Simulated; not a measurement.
How long does r²SCAN take for Hf3Si2?

The system is a crystal of composition Hf3Si2. A run at the r²SCAN level (5 atoms, 10×10×10 k mesh) finished in 1.9 min, on 1 thread of an Arm Neoverse V1.

Cell: 5 atoms, space group Immm, edges of 5.330 Å, angles of 136.3°, 114.2° and 82.4°, 18.43 Å³ per atom. Single points with forces and stress, computed with an electronic-structure code. Settings: a 10×10×10 k mesh; no spin polarisation. Hardware for each run: 1 thread of an Arm Neoverse V1.

Method  Basis        Gap (eV)  Pressure (GPa)  Largest force (eV/Å)  Wall time  Notes
PBE     PAW, 420 eV  none      0.0             0.003                 3.0 min    also bands on a path, DOS, Bader charges, populations and fields on a grid
r²SCAN  PAW, 500 eV  none      −1.8            0.072                 1.9 min

No ratio is drawn from the two times, since the runs differ in settings.

The r²SCAN run was launched with:
    dft run input.yaml --threads 1 --pin off --max-ram 2560MiB --backend cpu --events-out ev --progress --plain --runs-dir out

Each time is the wall time of a single run on a host shared with other jobs, which makes it rough. The program was a development build of December 2026, and later builds may differ in speed. Results belong to these settings; their convergence is not shown here.
